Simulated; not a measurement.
What PBE and PBE0 cost for Al6H

Al6H has 7 atoms, and is taken here as neutral and with spin multiplicity 2. A run at the PBE0-D4/def2-TZVP level (228 basis functions) finished in 16 s, on 4 threads of an Arm Neoverse V2, building on an earlier run. Every run below took under five minutes.

Neighbour distances: Al–Al 2.56 to 2.90 Å. No bond of normal length joins Al6 and H, which come within 1.92 Å. Single points, run with an electronic-structure code. Settings: unrestricted; no search from other starts. Each run used 4 threads of an Arm Neoverse V2.

Method     Basis                      Energy (hartree)  Dipole (D)  Wall time  Notes
BLYP-D4    def2-TZVP (228 functions)  −1455.23562       –           6.5 s      started from an earlier run
PBE-D4     def2-TZVP (228 functions)  −1454.43521       0.32        6.5 s      started from an earlier run; also forces
r²SCAN-D4  def2-TZVP (228 functions)  −1455.05170       –           36 s       started from an earlier run
HF         6-31G (80 functions)       −1451.81050       –           1.1 s
BHLYP-D4   def2-TZVP (228 functions)  −1455.16937       –           27 s       started from an earlier run
PBE0-D4    def2-TZVP (228 functions)  −1454.54107       –           16 s       started from an earlier run
ωB97M-V    def2-TZVP (228 functions)  −1455.07961       –           90 s       started from an earlier run

No ratio to PBE-D4/def2-TZVP is drawn for the higher levels, since the runs differ in settings. ⟨S²⟩ of the unrestricted determinant reaches 2.92, against 0.75 for a pure spin state.

The PBE0-D4/def2-TZVP run was launched with:
    dft run in.yaml --threads 4 --pin off --events-out ev --progress --plain --max-ram 4787MiB

Each time is the wall time of a single run on a host shared with other jobs, which makes it rough. The program was a development build of December 2026, and later builds may differ in speed. Results belong to these settings; their convergence is not shown here.
